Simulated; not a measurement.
# What PBE and RPA@PBE cost for Ag3Cl4

Ag3Cl4 has 7 atoms, and is taken here with a charge of −1 and with spin multiplicity 1. A run at the RPA@PBE/def2-TZVPD level (304 basis functions) took 20 s, on 4 threads of an Arm Neoverse V2, building on an earlier run.

Neighbour distances: Ag–Ag 3.01 to 3.02 Å, Ag–Cl 2.34 to 2.42 Å. Single points, run with an electronic-structure code. Settings: no search from other starts. Each one ran with 4 threads of an Arm Neoverse V2.

| Method | Basis | Energy (hartree) | Correlation energy (hartree) | HOMO–LUMO gap (eV) | Wall time | Notes |
| --- | --- | --- | --- | --- | --- | --- |
| PBE-D4 | def2-TZVPD (304 functions) | −2281.52122 | – | 3.27 | 6.5 s | core potential; started from an earlier run; also forces |
| r²SCAN-D4 | def2-TZVPD (304 functions) | −2282.26340 | – | 3.72 | 14 s | core potential; started from an earlier run |
| HF | STO-3G (117 functions) | −17258.38498 | – | 9.00 | 2.6 s |  |
| HSE06-D4 | def2-TZVPD (304 functions) | −2281.57334 | – | 4.63 | 13 s | core potential; started from an earlier run |
| PBE0-D4 | def2-TZVPD (304 functions) | −2281.60735 | – | 5.39 | 14 s | core potential; started from an earlier run |
| r²SCAN0-D4 | def2-TZVPD (304 functions) | −2282.12589 | – | 5.69 | 21 s | core potential; started from an earlier run |
| MP2 | def2-TZVPD (304 functions) | −2278.99298 | −2.23402 | – | 13 s | 20 frozen orbitals; core potential; started from an earlier run |
| RPA@PBE | def2-TZVPD (304 functions) | −2279.78272 | −3.15362 | – | 20 s | 20 frozen orbitals; core potential; started from an earlier run |

No ratio to PBE-D4/def2-TZVPD is drawn for the higher levels, since the runs differ in settings.

The RPA@PBE/def2-TZVPD run was launched with `dft run in.yaml --threads 4 --pin off --events-out ev --progress --plain --max-ram 4787MiB`.

Times are wall-clock times, each measured once on a shared host, where other jobs can slow it. The times of the program are those of a development build of December 2026. Results belong to these settings; their convergence is not shown here.
